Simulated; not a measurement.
# AlSnPH3F at 2 levels of theory: results, times and hardware

AlSnPH3F has 7 atoms, and is taken here as neutral and with spin multiplicity 1. A run at the r²SCAN-D4/def2-SVP level (91 basis functions) finished in 3.3 s, on 1 thread of an Arm Neoverse V1.

Neighbour distances include: Sn–P 2.50 Å, Al–P 2.20 Å, Sn–H 1.94 Å, Al–H 1.60 Å. No bond of normal length joins AlSnPH2 and HF, which come within 1.81 Å. Single points, run with an electronic-structure code. Each one ran with 1 thread of an Arm Neoverse V1.
- r²SCAN-D4 (def2-SVP, 91 functions; no search from other starts; core potential): 3.3 s; energy −899.41835 hartree, HOMO–LUMO gap 2.39 eV
- HF (STO-3G, 53 functions): 0.76 s; energy −6638.82619 hartree

No cost ratio is given, since the runs differ in settings.

The r²SCAN-D4/def2-SVP run was launched with `dft run input.yaml --threads 1 --pin off --max-ram 2610MiB --events-out events.jsonl --progress --plain --runs-dir runs`.

Each time is the wall time of a single run on a shared host, where other jobs can slow it. The times of the program are those of a development build of December 2026. Unless noted, its times include a search for a lower state from other starts. Results belong to these settings; their convergence is not shown here.
